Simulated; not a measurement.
How long does CCSD(T) take for Si2H6OCl3F?

Si2H6OCl3F has 13 atoms, and is taken here as neutral and with spin multiplicity 1. A run at the CCSD(T)/def2-TZVPP level (356 basis functions) finished in 7.0 s, on one NVIDIA H100 GPU and 4 threads of an AMD EPYC 7R13 (Zen 3). Every run below took under ten seconds.

Neighbour distances: Si–Cl 2.01 to 2.02 Å, Si–F 1.57 Å, Si–H 1.48 to 1.49 Å, O–H 0.96 Å. No bond of normal length joins SiCl3F, SiH4 and H2O, which come within 2.90 Å. The geometry need not be a minimum. Single points, run with an electronic-structure code.

Method     Basis                       Energy (hartree)  Correlation energy (hartree)  HOMO–LUMO gap (eV)  Wall time  Hardware                                            Notes
LDA        def2-TZVPP (356 functions)  −2130.61439       –                             –                   1.5 s      1 × NVIDIA H100 + 4 threads, AMD EPYC 7R13 (Zen 3)
PBE-D4     def2-TZVPP (356 functions)  −2137.57800       –                             –                   1.5 s      1 × NVIDIA H100 + 4 threads, AMD EPYC 7R13 (Zen 3)
B97M-V     def2-TZVPP (356 functions)  −2138.05700       –                             –                   3.0 s      1 × NVIDIA H100 + 4 threads, AMD EPYC 7R13 (Zen 3)
r²SCAN-D4  def2-TZVPP (356 functions)  −2138.40051       –                             –                   3.1 s      1 × NVIDIA H100 + 4 threads, AMD EPYC 7R13 (Zen 3)
HF         STO-3G (61 functions)       −2110.43207       –                             –                   0.25 s     4 threads, AMD EPYC 7R13 (Zen 3)
B3LYP-D4   def2-TZVPP (356 functions)  −2138.72830       –                             –                   1.4 s      1 × NVIDIA H100 + 4 threads, AMD EPYC 7R13 (Zen 3)
PBE0-D4    def2-TZVPP (356 functions)  −2137.74992       –                             8.29                1.6 s      1 × NVIDIA H100 + 4 threads, AMD EPYC 7R13 (Zen 3)
ωB97M-V    def2-TZVPP (356 functions)  −2138.45469       –                             –                   2.3 s      1 × NVIDIA H100 + 4 threads, AMD EPYC 7R13 (Zen 3)
PBE-QIDH   def2-TZVPP (356 functions)  −2137.30635       –                             –                   2.2 s      1 × NVIDIA H100 + 4 threads, AMD EPYC 7R13 (Zen 3)  27 frozen orbitals
MP2        def2-QZVPP (644 functions)  −2136.04787       −1.46085                      –                   3.1 s      1 × NVIDIA H100 + 4 threads, AMD EPYC 7R13 (Zen 3)  27 frozen orbitals
RPA@PBE    def2-TZVPP (356 functions)  −2136.61393       −2.18572                      –                   2.4 s      1 × NVIDIA H100 + 4 threads, AMD EPYC 7R13 (Zen 3)  27 frozen orbitals
CCSD(T)    def2-TZVPP (356 functions)  −2135.98771       −1.46602                      –                   7.0 s      1 × NVIDIA H100 + 4 threads, AMD EPYC 7R13 (Zen 3)  27 frozen orbitals

No ratio to PBE-D4/def2-TZVPP is drawn for the higher levels, because of different settings or a GPU on a shared host.

The CCSD(T)/def2-TZVPP run was launched with:
    dft run in.yaml --threads 4 --pin off --events-out ev --progress --plain --max-ram 46080MiB --backend cuda --devices 0, --max-vram 37GiB

Times are wall-clock times, each measured once on a host shared with other jobs, which makes it rough. Other jobs may have used the GPU too. The program was a development build of December 2026, and later builds may differ in speed. Unless noted, its times include a search for a lower state from other starts. The results hold for the settings shown, and need not be converged.
